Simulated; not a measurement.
# What r²SCAN and CCSD(T) cost for CuBSiNH2

CuBSiNH2 has 6 atoms, and is taken here with a charge of −1 and with spin multiplicity 1. A run at the CCSD(T)/def2-SVPD level (114 basis functions) took 35 s, on 2 threads of an Intel Xeon at 2.5 GHz (Skylake/Cascade Lake). Every run below took under a minute.

Neighbour distances include: Cu–B 1.97 Å, Si–N 1.68 Å, B–N 1.30 Å, Cu–H 1.58 Å. Single points, run with an electronic-structure code. Each one ran with 2 threads of an Intel Xeon at 2.5 GHz (Skylake/Cascade Lake).

| Method | Basis | Energy (hartree) | Correlation energy (hartree) | HOMO–LUMO gap (eV) | Wall time | Notes |
| --- | --- | --- | --- | --- | --- | --- |
| PBE0 | def2-TZVPD (183 functions) | −2010.43555 | – | 3.39 | 11 s | also forces |
| MP2 | def2-TZVPPD (223 functions) | −2009.52313 | −1.31289 | – | 19 s | 12 frozen orbitals |
| CCSD(T) | def2-SVPD (114 functions) | −2008.59204 | −0.79965 | – | 35 s | 12 frozen orbitals |

No ratio to PBE0/def2-TZVPD is drawn for MP2/def2-TZVPPD or CCSD(T)/def2-SVPD, since the runs differ in settings.

Another geometry was used too. Neighbour distances include: Cu–B 2.09 Å, Si–N 1.69 Å, B–N 1.28 Å, Cu–H 1.58 Å. Single point, run with an electronic-structure code. Settings: def2-SVPD (114 functions); no search from other starts. r²SCAN-D4 took 5.4 s on 2 threads of an Intel Xeon at 2.5 GHz (Skylake/Cascade Lake). Result: energy −2010.39453 hartree, HOMO–LUMO gap 1.46 eV.

The CCSD(T)/def2-SVPD run was launched with `dft run input.yaml --threads 2 --pin off --max-ram 4350MiB --events-out events.jsonl --progress --plain --runs-dir runs`.

Each time is the wall time of a single run on a shared host, where other jobs can slow it. The program was a development build of December 2026, and later builds may differ in speed. Unless noted, its times include a search for a lower state from other starts. Results belong to these settings; their convergence is not shown here.
